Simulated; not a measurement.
# The cost of calculations on MnSi96C96

The system is a supercell of composition MnSi96C96 with a charge of +2 per cell. A run at the HSE06 level (193 atoms, 1×1×1 shifted k mesh) needed 4.8 min, on one NVIDIA GB300 GPU and 8 threads of an Arm Neoverse V2. Every run below took under five minutes.

Cell: 193 atoms, edges of 12.312, 15.994 and 10.076 Å, angles of 90°, 10.28 Å³ per atom. Single point with forces, populations and analysis of states, run with an electronic-structure code. Settings: plane waves to 420 eV with PAW; a 1×1×1 shifted k mesh; spin-polarised; symmetry off. HSE06 took 4.8 min on one NVIDIA GB300 GPU and 8 threads of an Arm Neoverse V2. Result: largest force 0.268 eV/Å.

At one k point in this cell, the results of HSE06 may be off.

Starting cell: 193 atoms, edges of 12.312, 15.994 and 10.076 Å, angles of 90°, 10.28 Å³ per atom. Its atoms' positions may differ from those above. Relaxation of the atoms, computed with an electronic-structure code. Further output: populations. Settings: plane waves to 420 eV with PAW; a 1×1×1 shifted k mesh; spin-polarised; symmetry off. PBEsol took 36 s on one NVIDIA GB300 GPU and 8 threads of an Arm Neoverse V2. Result: gap 0.49 eV, net moment 1.00 μB.

The HSE06 run was launched with `dft run in.yaml --threads 8 --pin off --max-ram 118750MiB --runs-dir r --events-out ev --progress --plain --backend cuda --devices 0,`.

Each time is the wall time of a single run on a shared host, where other jobs can slow it. Other jobs may have used the GPU too. The program was a development build of December 2026, and later builds may differ in speed. With spin, its times can include a search for a lower state. Gaps lie between the cell's highest filled and lowest empty level on the k mesh. The results hold for the settings shown, and need not be converged.
